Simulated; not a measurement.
# Al47SiN48: results and run times by method

The system is a supercell of composition Al47SiN48 with a charge of −1 per cell. A run at the HSE06 level (96 atoms, 1×1×1 shifted k mesh) finished in 12 s, on one NVIDIA H100 GPU and 4 threads of an AMD EPYC 7R13 (Zen 3), building on an earlier run. Every run below took under a minute.

Cell: 96 atoms, edges of 10.842, 10.842 and 10.035 Å, angles of 90°, 90° and 120°, 10.64 Å³ per atom. Single points with forces, computed with an electronic-structure code. Settings: no spin polarisation. Hardware for each run: one NVIDIA H100 GPU and 4 threads of an AMD EPYC 7R13 (Zen 3).

| Method | Basis | k mesh | Gap (eV) | Largest force (eV/Å) | Wall time | Notes |
| --- | --- | --- | --- | --- | --- | --- |
| PBE | PAW (an earlier set), 420 eV | 2×2×2 shifted | 1.56 | 0.068 | 7.0 s | started from an earlier run; also populations and analysis of states |
| r²SCAN | PAW (an earlier set), 500 eV | 1×1×1 shifted | 2.38 | 0.226 | 2.9 s |  |
| HSE06 | PAW (an earlier set), 420 eV | 1×1×1 shifted | 2.97 | 0.192 | 12 s | started from an earlier run; also populations and analysis of states |

No ratio to PBE is drawn for r²SCAN or HSE06, since the runs differ in settings.

Times are wall-clock times, each measured once on a shared host, where other jobs can slow it. Other jobs may have used the GPU too. The program was a development build of December 2026, and later builds may differ in speed. Gaps lie between the cell's highest filled and lowest empty level on the k mesh. The results hold for the settings shown, and need not be converged.
